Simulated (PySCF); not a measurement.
# What PBE and B3LYP cost for C3H8AsB

C3H8AsB (SMILES C=CCB[AsH2]) has 13 atoms, and is taken here as neutral and with spin multiplicity 1. An NMR calculation at the B3LYP/pcSseg-1 level (149 basis functions) finished in 15 s in PySCF, on 1 thread of an Arm Neoverse V1. Every run below took under a minute.

Neighbour distances include: B–As 2.02 Å, C–C 1.34 to 1.50 Å, B–C 1.57 Å, As–H 1.52 Å. NMR calculations, computed with PySCF 2.14.0 (with in-house routines). Settings: pcSseg-1 (149 functions); density fitting.
- LDA: 18 s on 1 thread of an Arm Neoverse V1; mean C shielding 73.1 ppm, mean H shielding 26.10 ppm, HOMO–LUMO gap 3.47 eV
- PBE: 24 s on 1 thread of an Arm Neoverse V1; mean C shielding 77.8 ppm, mean H shielding 26.65 ppm, HOMO–LUMO gap 3.56 eV
- B3LYP: 15 s on 1 thread of an Arm Neoverse V1; mean C shielding 76.8 ppm, mean H shielding 26.99 ppm, HOMO–LUMO gap 5.15 eV
- PBE0: 11 s on 1 thread of an Arm Neoverse V2; mean C shielding 82.1 ppm, mean H shielding 26.76 ppm, HOMO–LUMO gap 5.51 eV

On like hardware and at like settings, B3LYP took about 0.62 times as long as PBE. A ratio under one can come from fewer iterations or a quieter host. No ratio to PBE is drawn for PBE0, since the runs differ in hardware.

Times are wall-clock times, each measured once on a host shared with other jobs, which makes it rough. Results belong to these settings; their convergence is not shown here.
